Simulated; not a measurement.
How long does CCSD(T) take for Sn2Cl3?

Sn2Cl3 has 5 atoms, and is taken here as neutral and with spin multiplicity 4, which need not be its ground state. A run at the CCSD(T)/def2-SVP level (106 basis functions) took 24 s, on 4 threads of an AMD EPYC 7B13 (Zen 3), building on an earlier run.

Neighbour distances: Sn–Cl 2.39 to 2.90 Å. Single points, computed with an electronic-structure code. Settings: unrestricted; no search from other starts; core potential; started from an earlier run. Hardware for each run: 4 threads of an AMD EPYC 7B13 (Zen 3).

Method      Basis                      Energy (hartree)  Correlation energy (hartree)  Wall time  Notes
PBE-D4      def2-TZVP (211 functions)  −1808.77914       –                             3.2 s
r²SCAN-D4   def2-TZVP (211 functions)  −1809.40530       –                             7.5 s
HF          def2-TZVP (211 functions)  −1805.35175       –                             4.8 s
PBE0-D4     def2-TZVP (211 functions)  −1808.89465       –                             8.0 s
r²SCAN0-D4  def2-TZVP (211 functions)  −1809.33436       –                             12 s
MP2         def2-TZVP (211 functions)  −1806.47564       −1.12389                      6.5 s      23 frozen orbitals
CCSD(T)     def2-SVP (106 functions)   −1805.47952       −0.61250                      24 s       23 frozen orbitals

No ratio to PBE-D4/def2-TZVP is drawn for the higher levels, because of different settings or a start from an earlier run.

The CCSD(T)/def2-SVP run was launched with:
    dft run in.yaml --threads 4 --pin off --events-out ev --progress --plain --max-ram 4787MiB

Each time is the wall time of a single run on a shared host, where other jobs can slow it. The program was a development build of December 2026, and later builds may differ in speed. Results belong to these settings; their convergence is not shown here.
